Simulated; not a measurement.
# Timings for CHFOZn: HF and r²SCAN

CHFOZn has 5 atoms, and is taken here as neutral and with spin multiplicity 1. A run at the r²SCAN-D4/def2-SVP level (78 basis functions) took 3.9 s, on 1 thread of an Arm Neoverse N1. Every run below took under ten seconds.

Neighbour distances: Zn–O 2.13 Å, C–F 1.36 Å, C–O 1.21 Å, C–H 1.09 Å. Single points, computed with an electronic-structure code. Each run used 1 thread of an Arm Neoverse N1.

| Method | Basis | Energy (hartree) | Wall time | Notes |
| --- | --- | --- | --- | --- |
| r²SCAN-D4 | def2-SVP (78 functions) | −1992.59978 | 3.9 s | no search from other starts |
| HF | STO-3G (34 functions) | −1967.01503 | 2.3 s |  |

No ratio is drawn from the two times, since the runs differ in settings.

The r²SCAN-D4/def2-SVP run was launched with `dft run input.yaml --threads 1 --pin off --max-ram 2610MiB --events-out events.jsonl --progress --plain --runs-dir runs`.

Times are wall-clock times, each measured once on a host shared with other jobs, which makes it rough. The times of the program are those of a development build of December 2026. Unless noted, its times include a search for a lower state from other starts. The results hold for the settings shown, and need not be converged.
